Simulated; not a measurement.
# What HF and r²SCAN cost for CHBeGeO

CHBeGeO has 5 atoms, and is taken here with a charge of +1 and with spin multiplicity 1. A run at the r²SCAN-D4/def2-SVP level (74 basis functions) took 2.1 s, on 2 threads of an Intel Xeon at 2.5 GHz (Skylake/Cascade Lake). Every run below took under ten seconds.

Neighbour distances include: Ge–C 1.91 Å, C–O 1.19 Å, Be–O 1.65 Å, Be–C 1.78 Å. Single points, computed with an electronic-structure code. Each one ran with 2 threads of an Intel Xeon at 2.5 GHz (Skylake/Cascade Lake).

| Method | Basis | Energy (hartree) | Wall time | Notes |
| --- | --- | --- | --- | --- |
| r²SCAN-D4 | def2-SVP (74 functions) | −2204.85942 | 2.1 s | no search from other starts |
| HF | STO-3G (34 functions) | −2177.73970 | 0.51 s |  |

No cost ratio is given, since the runs differ in settings.

The r²SCAN-D4/def2-SVP run was launched with `dft run input.yaml --threads 2 --pin off --max-ram 4350MiB --events-out events.jsonl --progress --plain --runs-dir runs`.

Times are wall-clock times, each measured once on a host shared with other jobs, which makes it rough. The program was a development build of December 2026, and later builds may differ in speed. Unless noted, its times include a search for a lower state from other starts. The results hold for the settings shown, and need not be converged.
